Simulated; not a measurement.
# The cost of calculations on GaNH2F2

GaNH2F2 has 6 atoms, and is taken here with a charge of +1 and with spin multiplicity 2. A run at the CCSD(T)/def2-SVP level (84 basis functions) took 28 s, on 1 thread of an Arm Neoverse V2. Every run below took under a minute.

Neighbour distances: Ga–F 1.70 Å, Ga–N 1.99 Å, N–H 1.03 Å. Single points, computed with an electronic-structure code. Settings: def2-SVP (84 functions); unrestricted. Each one ran with 1 thread of an Arm Neoverse V2.

| Method | Energy (hartree) | Correlation energy (hartree) | Wall time | Notes |
| --- | --- | --- | --- | --- |
| BLYP | −2179.81841 | – | 5.4 s |  |
| PBE | −2179.23315 | – | 4.8 s |  |
| r²SCAN | −2179.66222 | – | 8.1 s |  |
| HF | −2177.07520 | – | 1.5 s |  |
| B3LYP | −2179.82500 | – | 4.2 s |  |
| PBE0-D4 | −2179.27684 | – | 4.2 s |  |
| ωB97M-V | −2179.60380 | – | 18 s |  |
| B2PLYP | −2179.21889 | – | 5.1 s | 12 frozen orbitals |
| MP2 | −2177.78766 | −0.71246 | 1.6 s | 12 frozen orbitals |
| RPA@PBE | −2178.06833 | −1.06001 | 7.2 s | 12 frozen orbitals |
| CCSD(T) | −2177.80961 | −0.73442 | 28 s | 12 frozen orbitals |

No ratio to PBE is drawn for the higher levels, because of different settings or searches for a lower state. MP2 gives 97 % of the correlation energy of CCSD(T).

The CCSD(T) run was launched with `dft run run.yaml --threads 1 --pin off --max-ram 3480MiB --events-out events.jsonl --progress --plain --runs-dir runs`.

Each time is the wall time of a single run on a shared host, where other jobs can slow it. The program was a development build of December 2026, and later builds may differ in speed. Unless noted, its times include a search for a lower state from other starts. The results hold for the settings shown, and need not be converged.
